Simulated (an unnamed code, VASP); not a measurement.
# Timings for Sn3SiO8: PBE, HSE06 and more

The system is a crystal of composition Sn3SiO8. A run at the HSE06 level (12 atoms, 4×4×2 k mesh) needed 42 s in the unnamed code, on one NVIDIA H100 GPU and 2 threads of an AMD EPYC 7R13 (Zen 3).

Cell: 12 atoms, space group Cmmm, edges of 4.612, 4.612 and 6.155 Å, angles of 90°, 90° and 90.1°, 10.91 Å³ per atom. Single points with forces, stress and bands on a path, run with the unnamed code. Settings: no spin polarisation. Hardware for each run: one NVIDIA H100 GPU and 2 threads of an AMD EPYC 7R13 (Zen 3).

| Method | Basis | k mesh | Gap (eV) | Pressure (GPa) | Largest force (eV/Å) | Wall time |
| --- | --- | --- | --- | --- | --- | --- |
| PBE | PAW, 420 eV | 6×6×4 | 1.43 | 8.2 | 0.162 | 18 s |
| r²SCAN | PAW, 500 eV | 6×6×4 | 2.11 | 0.0 | 0.004 | 10 s |
| HSE06 | PAW, 420 eV | 4×4×2 | 3.21 | −1.6 | 0.122 | 42 s |
| PBE0 | PAW, 420 eV | 4×4×2 | 3.94 | −1.7 | 0.123 | 49 s |

No ratio to PBE is drawn for r²SCAN, HSE06 or PBE0, since the runs differ in settings.

Starting cell: 12 atoms, space group Cmmm, edges of 4.675, 4.675 and 6.221 Å, angles of 90°, 90° and 90.1°, 11.33 Å³ per atom. Relaxations of cell and atoms, computed with VASP 6.6.1. Settings: a 6×6×4 k mesh; no spin polarisation.

| Method | Basis | Relaxed volume (Å³/atom) | Gap (eV) | Hardware |
| --- | --- | --- | --- | --- |
| PBEsol | PAW (O, Si, Sn_d), 600 eV | 11.01 | 1.23 | 1 MPI rank, Intel Xeon Platinum 8259CL (Cascade Lake) |
| r²SCAN | PAW (O, Si, Sn_d), 660 eV | 10.94 | 2.08 | 4 MPI ranks, Intel Xeon Platinum 8488C (Sapphire Rapids) |

Each step of the r²SCAN (VASP) run was launched with `mpirun -np 4 vasp_std > vasp.out`.

Each time is the wall time of a single run on a host shared with other jobs, which makes it rough. Other jobs may have used the GPU too. The times of the unnamed code are those of a development build of December 2026. Gaps are read on the k mesh, which can miss the band edges. Results belong to these settings; their convergence is not shown here.
